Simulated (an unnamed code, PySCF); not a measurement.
# How long does PBE0 take for C5H6OS2?

C5H6OS2 (SMILES COc1ccc(S)s1) has 14 atoms, and is taken here as neutral and with spin multiplicity 1. An NMR calculation at the PBE0/def2-SVPD level (225 basis functions) needed 31 s in PySCF, on 1 thread of an Arm Neoverse V1.

Neighbour distances include: C–S 1.74 to 1.76 Å, C–O 1.34 to 1.41 Å, C–C 1.36 to 1.41 Å, S–H 1.33 Å. NMR calculations, computed with PySCF 2.14.0 (with in-house routines). Settings: density fitting.

| Method | Basis | Mean C shielding (ppm) | Mean H shielding (ppm) | HOMO–LUMO gap (eV) | Wall time | Hardware | Notes |
| --- | --- | --- | --- | --- | --- | --- | --- |
| BP86 | IGLO-II (238 functions) | 69.4 | 27.28 | 3.34 | 24 s | 1 thread, Arm Neoverse V2 | continuum solvent, chloroform |
| PW91 | pcseg-1 (150 functions) | 77.1 | 27.13 | 3.26 | 34 s | 1 thread, Arm Neoverse V1 | also fields on a grid |
| PBE0 | def2-SVPD (225 functions) | 83.5 | 27.22 | 5.20 | 31 s | 1 thread, Arm Neoverse V1 |  |

No ratio to BP86/IGLO-II is drawn for PBE0/def2-SVPD, since the runs differ in hardware and settings.

Another geometry was used too. Neighbour distances include: C–S 1.74 to 1.76 Å, C–O 1.35 to 1.41 Å, C–C 1.36 to 1.42 Å, S–H 1.33 Å. Single point, run with the unnamed code. Settings: def2-SVP (150 functions); no search from other starts. r²SCAN-D4 result: energy −1065.06450 hartree.

The r²SCAN-D4/def2-SVP run was launched with `dft run input.yaml --threads 4 --pin off --max-ram 7830MiB --events-out events.jsonl --progress --plain --runs-dir runs`.

Times are wall-clock times, each measured once on a shared host, where other jobs can slow it. The unnamed code was a development build of December 2026. The results hold for the settings shown, and need not be converged.
